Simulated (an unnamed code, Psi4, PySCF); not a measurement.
# How long does CCSD(T) take for C2H5ClMg?

C2H5ClMg (SMILES C[CH2][Mg][Cl]) has 9 atoms, and is taken here as neutral and with spin multiplicity 1. A run at the CCSD(T)/def2-TZVPP level (206 basis functions) needed 63 s in the unnamed code, on 4 threads of an Arm Neoverse V2.

Neighbour distances: Mg–Cl 2.20 Å, Mg–C 2.09 Å, C–C 1.53 Å, C–H 1.09 to 1.10 Å. Single points, computed with the unnamed code. Each one ran with 4 threads of an Arm Neoverse V2.

| Method | Basis | Energy (hartree) | Correlation energy (hartree) | HOMO–LUMO gap (eV) | Dipole (D) | Wall time | Notes |
| --- | --- | --- | --- | --- | --- | --- | --- |
| BLYP-D4 | def2-TZVPP (206 functions) | −739.57417 | – | 4.02 | – | 1.5 s |  |
| revPBE-D4 | def2-TZVPP (206 functions) | −739.46997 | – | 4.13 | – | 1.4 s |  |
| B97M-V | def2-TZVPP (206 functions) | −739.44792 | – | 4.36 | – | 6.5 s |  |
| r²SCAN-D4 | def2-TZVPP (206 functions) | −739.50124 | – | 4.66 | 2.27 | 3.3 s | also forces |
| CAM-B3LYP-D4 | def2-TZVPP (206 functions) | −739.58085 | – | 8.01 | – | 2.2 s |  |
| HSE06-D4 | def2-TZVPP (206 functions) | −739.23654 | – | 5.17 | – | 1.9 s |  |
| PBE0-D4 | def2-TZVPP (206 functions) | −739.25519 | – | 5.92 | – | 1.8 s |  |
| PBE-QIDH | def2-TZVPP (206 functions) | −739.12417 | – | – | – | 3.3 s | 8 frozen orbitals |
| MP2 | def2-QZVPP (397 functions) | −738.71863 | −0.82835 | – | – | 10 s | 8 frozen orbitals |
| RPA@PBE | def2-TZVPP (206 functions) | −739.05267 | −1.22345 | – | – | 3.1 s | 8 frozen orbitals |
| CCSD(T) | def2-TZVPP (206 functions) | −738.68333 | −0.81862 | – | – | 63 s | 8 frozen orbitals |

At the same numerical settings on the same kind of machine, PBE-QIDH/def2-TZVPP took about 2.2 times as long as BLYP-D4/def2-TZVPP, RPA@PBE/def2-TZVPP about 2.1 times and CCSD(T)/def2-TZVPP about 42 times. No ratio to BLYP-D4/def2-TZVPP is drawn for r²SCAN-D4/def2-TZVPP or MP2/def2-QZVPP, since the runs differ in settings.

Neighbour distances: Mg–Cl 2.20 Å, Mg–C 2.09 Å, C–C 1.53 Å, C–H 1.09 to 1.10 Å. Single points, computed with PySCF 2.14.0. Settings: def2-TZVPP (206 functions). Hardware for each run: 1 thread of an Arm Neoverse V2.

| Method | Energy (hartree) | Correlation energy (hartree) | HOMO–LUMO gap (eV) | Dipole (D) | Notes |
| --- | --- | --- | --- | --- | --- |
| PBE-D4 | −739.18352 | – | 4.10 | 2.35 |  |
| r²SCAN-D4 | −739.50128 | – | 4.66 | 2.27 | density fitting with def2-universal-jkfit |
| M06-2X | −739.53037 | – | 7.40 | 2.43 | density fitting with def2-universal-jkfit |
| B2PLYP | −739.33661 | – | – | – | 8 frozen orbitals |
| MP2 | −738.60960 | −0.74488 | – | – | 8 frozen orbitals |

No ratio to PBE-D4 is drawn for the higher levels, since the runs differ in settings.

Neighbour distances: Mg–Cl 2.20 Å, Mg–C 2.09 Å, C–C 1.53 Å, C–H 1.09 to 1.10 Å. Single points, run with Psi4 1.11. Settings: density fitting. Each one ran with 2 threads of an Intel Xeon Platinum 8259CL (Cascade Lake).

| Method | Basis | Energy (hartree) | Correlation energy (hartree) | HOMO–LUMO gap (eV) | Dipole (D) | Notes |
| --- | --- | --- | --- | --- | --- | --- |
| PBE-D4 | def2-TZVPP (206 functions) | −739.18360 | – | 4.10 | 2.35 |  |
| r²SCAN-D4 | def2-TZVPP (206 functions) | −739.50127 | – | 4.66 | 2.27 |  |
| B3LYP-D4 | def2-TZVPP (206 functions) | −739.66157 | – | 5.48 | 2.32 |  |
| MP2 | def2-QZVPP (397 functions) | −738.71829 | −0.82809 | – | – | 8 frozen orbitals; density fitting for correlation |
| CCSD(T) | def2-TZVPP (206 functions) | −738.68409 | −0.81943 | – | – | 8 frozen orbitals; density fitting for correlation |

No ratio to PBE-D4/def2-TZVPP is drawn for the higher levels, since the runs differ in settings.

The CCSD(T)/def2-TZVPP (unnamed code) run was launched with `dft run in.yaml --threads 4 --pin off --events-out ev --progress --plain --max-ram 10444MiB`.

Each time is the wall time of a single run on a shared host, where other jobs can slow it. The times of the unnamed code are those of a development build of December 2026. Unless noted, its times include a search for a lower state from other starts. The results hold for the settings shown, and need not be converged.
